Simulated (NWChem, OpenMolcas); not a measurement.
# Si2H5O: results and run times by method

Si2H5O (SMILES [SiH2]O[SiH3]) has 8 atoms, and is taken here as neutral and with spin multiplicity 4, which need not be its ground state.

Neighbour distances: Si–O 1.64 Å, Si–H 1.48 to 1.49 Å. Single points, computed with OpenMolcas 26.06. Settings: 6-311+G** (112 functions); unrestricted. Hardware for each run: 1 thread of an Intel Xeon Platinum 8259CL (Cascade Lake).

| Method | Energy (hartree) | Dipole (D) | Wall time |
| --- | --- | --- | --- |
| BLYP | −657.01191 | 0.89 | 2.4 min |
| PBE | −656.64463 | 0.93 | 2.8 min |
| M06-L | −657.00138 | 0.95 | 3.3 min |
| r²SCAN | −656.93280 | 0.92 | 3.4 min |
| HF | −655.43788 | 1.39 | 90 s |
| B3LYP | −657.06571 | 0.88 | 2.0 min |
| BHLYP | −656.96011 | 0.80 | 2.1 min |
| PBE0 | −656.68302 | 0.92 | 1.9 min |

On like hardware and at like settings, r²SCAN took about 1.2 times as long as PBE, and PBE0 about 0.67 times. A ratio under one can come from fewer iterations or a quieter host.

The geometry is the same as above. Single points, run with NWChem 7.3.0. Settings: 6-311+G** (112 functions); unrestricted.

| Method | Energy (hartree) | Correlation energy (hartree) | Dipole (D) | Notes |
| --- | --- | --- | --- | --- |
| HF | −655.43788 | – | 1.39 |  |
| B3LYP | −657.06571 | – | 0.88 |  |
| MP2 | −655.79788 | −0.36000 | – | 11 frozen orbitals |

No ratio to HF is drawn for B3LYP or MP2, since the runs differ in hardware or settings.

The MP2 run was launched with `python run.py`.

Each time is the wall time of a single run on a shared host, where other jobs can slow it. The results hold for the settings shown, and need not be converged.
